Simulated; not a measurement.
# How long does HSE06 take for Cu2B30As32?

The system is a supercell of composition Cu2B30As32. A run at the HSE06 level (64 atoms, 1×1×1 shifted k mesh) finished in 28 s, on one NVIDIA GB300 GPU and 8 threads of an Arm Neoverse V2. Every run below took under a minute.

Cell: 64 atoms, edges of 9.536 Å, angles of 90°, 13.55 Å³ per atom. Single point with forces, populations and analysis of states, computed with an electronic-structure code. Settings: plane waves to 420 eV with PAW; a 1×1×1 shifted k mesh; no spin polarisation; symmetry off. HSE06 took 28 s on one NVIDIA GB300 GPU and 8 threads of an Arm Neoverse V2. Result: largest force 0.202 eV/Å.

At one k point in this cell, the results of HSE06 may be off.

Starting cell: 64 atoms, edges of 9.536 Å, angles of 90°, 13.55 Å³ per atom. Its atoms' positions may differ from those above. Relaxation of the atoms, run with an electronic-structure code. Further output: populations. Settings: plane waves to 420 eV with PAW; a 1×1×1 shifted k mesh; no spin polarisation; symmetry off. PBEsol took 8.2 s on one NVIDIA GB300 GPU and 8 threads of an Arm Neoverse V2. Result: gap 0.30 eV.

The HSE06 run was launched with `dft run in.yaml --threads 8 --pin off --max-ram 118750MiB --runs-dir r --events-out ev --progress --plain --backend cuda --devices 0,`.

Each time is the wall time of a single run on a host shared with other jobs, which makes it rough. Other jobs may have used the GPU too. The times of the program are those of a development build of December 2026. Gaps lie between the cell's highest filled and lowest empty level on the k mesh. Results belong to these settings; their convergence is not shown here.
